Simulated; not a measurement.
# What HF and r²SCAN cost for AlBSiH3

AlBSiH3 (SMILES B#[Si][AlH2-2].[H+]) has 6 atoms, and is taken here with a charge of −1 and with spin multiplicity 1. A run at the r²SCAN-D4/def2-SVPD level (92 basis functions) finished in 2.3 s, on 1 thread of an Intel Xeon Platinum 8259CL (Cascade Lake). Every run below took under ten seconds.

Neighbour distances: Al–Si 2.36 Å, B–Si 1.84 Å, Al–H 1.63 to 1.64 Å. No bond of normal length joins AlBSiH2 and H, which come within 1.98 Å. Single points, run with an electronic-structure code. Each run used 1 thread of an Intel Xeon Platinum 8259CL (Cascade Lake).

| Method | Basis | Energy (hartree) | Wall time | Notes |
| --- | --- | --- | --- | --- |
| r²SCAN-D4 | def2-SVPD (92 functions) | −558.13346 | 2.3 s | no search from other starts |
| HF | STO-3G (26 functions) | −550.20772 | 0.24 s |  |

No ratio is drawn from the two times, since the runs differ in settings.

The r²SCAN-D4/def2-SVPD run was launched with `dft run input.yaml --threads 1 --pin off --max-ram 2610MiB --events-out events.jsonl --progress --plain --runs-dir runs`.

Each time is the wall time of a single run on a host shared with other jobs, which makes it rough. The times of the program are those of a development build of December 2026. Unless noted, its times include a search for a lower state from other starts. The results hold for the settings shown, and need not be converged.
